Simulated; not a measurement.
# How long does CCSD(T) take for AlB2H5O?

AlB2H5O has 9 atoms, and is taken here as neutral and with spin multiplicity 1. A run at the CCSD(T)/def2-TZVPP level (205 basis functions) finished in 53 s, on 2 threads of an Arm Neoverse V1. Every run below took under a minute.

Neighbour distances include: Al–B 2.14 to 2.32 Å, B–O 1.32 to 1.46 Å, B–B 1.72 Å, Al–H 1.58 to 1.89 Å. Single points, run with an electronic-structure code. Settings: def2-TZVPP (205 functions). Hardware for each run: 2 threads of an Arm Neoverse V1.

| Method | Energy (hartree) | Correlation energy (hartree) | HOMO–LUMO gap (eV) | Wall time | Notes |
| --- | --- | --- | --- | --- | --- |
| PBE-D4 | −370.13548 | – | – | 2.2 s |  |
| r²SCAN-D4 | −370.34059 | – | – | 4.8 s |  |
| B3LYP-D4 | −370.48412 | – | – | 2.9 s |  |
| PBE0-D4 | −370.17201 | – | 6.52 | 3.1 s |  |
| ωB97M-V | −370.36245 | – | – | 10 s |  |
| CCSD(T) | −369.72884 | −0.59951 | – | 53 s | 8 frozen orbitals |

With matching settings and hardware, r²SCAN-D4 took about 2.2 times as long as PBE-D4, ωB97M-V about 4.5 times and CCSD(T) about 24 times.

The CCSD(T) run was launched with `dft run in.yaml --threads 2 --pin off --events-out ev --progress --plain --max-ram 4352MiB`.

Each time is the wall time of a single run on a host shared with other jobs, which makes it rough. The times of the program are those of a development build of December 2026. Unless noted, its times include a search for a lower state from other starts. Results belong to these settings; their convergence is not shown here.
